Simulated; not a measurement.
# Timings for CH4BGaSi: HF and r²SCAN

CH4BGaSi has 8 atoms, and is taken here as neutral and with spin multiplicity 1. A run at the r²SCAN-D4/def2-SVP level (98 basis functions) took 0.54 s, on 2 threads of an AMD EPYC 9R45 (Zen 5). Every run below took under ten seconds.

Neighbour distances include: Ga–C 2.15 Å, Si–C 1.77 Å, B–C 1.50 Å, Si–H 1.48 Å. Single points, run with an electronic-structure code. Hardware for each run: 2 threads of an AMD EPYC 9R45 (Zen 5).

| Method | Basis | Energy (hartree) | Wall time | Notes |
| --- | --- | --- | --- | --- |
| r²SCAN-D4 | def2-SVP (98 functions) | −2279.15950 | 0.54 s | no search from other starts |
| HF | STO-3G (41 functions) | −2250.38681 | 0.38 s |  |

No cost ratio is given, since the runs differ in settings.

The r²SCAN-D4/def2-SVP run was launched with `dft run input.yaml --threads 2 --pin off --max-ram 4350MiB --events-out events.jsonl --progress --plain --runs-dir runs`.

Times are wall-clock times, each measured once on a host shared with other jobs, which makes it rough. The program was a development build of December 2026, and later builds may differ in speed. Unless noted, its times include a search for a lower state from other starts. Results belong to these settings; their convergence is not shown here.
